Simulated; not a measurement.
How long does ωB97X take for C4H9N?

C4H9N (SMILES CCC(C)=N) has 14 atoms, and is taken here as neutral and with spin multiplicity 3, which need not be its ground state. A run at the ωB97X/def2-mTZVP level (122 basis functions) needed 9.0 s, on 4 threads of an Intel Xeon Platinum 8581C (Emerald Rapids).

Neighbour distances: C–N 1.27 Å, C–C 1.50 to 1.52 Å, N–H 1.02 Å, C–H 1.09 to 1.10 Å. Single points, run with an electronic-structure code. Settings: unrestricted. Hardware for each run: 4 threads of an Intel Xeon Platinum 8581C (Emerald Rapids).

Method  Basis                       Energy (hartree)  Wall time
wPBEh   6-31++G** (144 functions)   −212.18929        4.2 s
ωB97X   def2-mTZVP (122 functions)  −212.40621        9.0 s

No cost ratio is given, since the runs differ in settings.

The ωB97X/def2-mTZVP run was launched with:
    dft run in.yaml --threads 4 --pin off --events-out ev --progress --plain --max-ram 10444MiB

Each time is the wall time of a single run on a shared host, where other jobs can slow it. The program was a development build of December 2026, and later builds may differ in speed. Unless noted, its times include a search for a lower state from other starts. The results hold for the settings shown, and need not be converged.
